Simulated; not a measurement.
# TlAlTe2: results and run times by method

The system is a crystal of composition TlAlTe2. A run at the r²SCAN level (8 atoms, 6×6×6 k mesh) needed 24 s, on 2 threads of an AMD EPYC 7R13 (Zen 3). Every run below took under five minutes.

Cell: 8 atoms, space group I4_1/amd, edges of 7.475 Å, angles of 130.1°, 130.1° and 73.2°, 29.80 Å³ per atom. Single points with forces, stress and bands on a path, computed with an electronic-structure code. Settings: a 6×6×6 k mesh; no spin polarisation. Hardware for each run: 2 threads of an AMD EPYC 7R13 (Zen 3).

| Method | Basis | Gap (eV) | Pressure (GPa) | Largest force (eV/Å) | Wall time |
| --- | --- | --- | --- | --- | --- |
| PBE | PAW, 420 eV | none | 0.7 | 0.088 | 18 s |
| r²SCAN | PAW, 500 eV | none | 0.0 | 0.004 | 24 s |

No cost ratio is given, since the runs differ in settings. A busy host probably lengthened the runs of PBE and r²SCAN.

Starting cell: 8 atoms, space group I4_1/amd, edges of 7.384 Å, angles of 131.1°, 131.1° and 71.6°, 27.95 Å³ per atom. Relaxation of cell and atoms, run with an electronic-structure code. Settings: plane waves to 500 eV with PAW; a 6×6×6 k mesh; no spin polarisation. r²SCAN+rVV10 took 4.1 min on 4 threads of an Intel Xeon at 2.5 GHz (Skylake/Cascade Lake). Result: relaxed volume 28.89 Å³/atom, no gap.

The r²SCAN run was launched with `dft run input.yaml --threads 2 --pin off --max-ram 20275MiB --backend cpu --events-out ev --progress --plain --runs-dir out`.

Times are wall-clock times, each measured once on a shared host, where other jobs can slow it. The times of the program are those of a development build of December 2026. The results hold for the settings shown, and need not be converged.
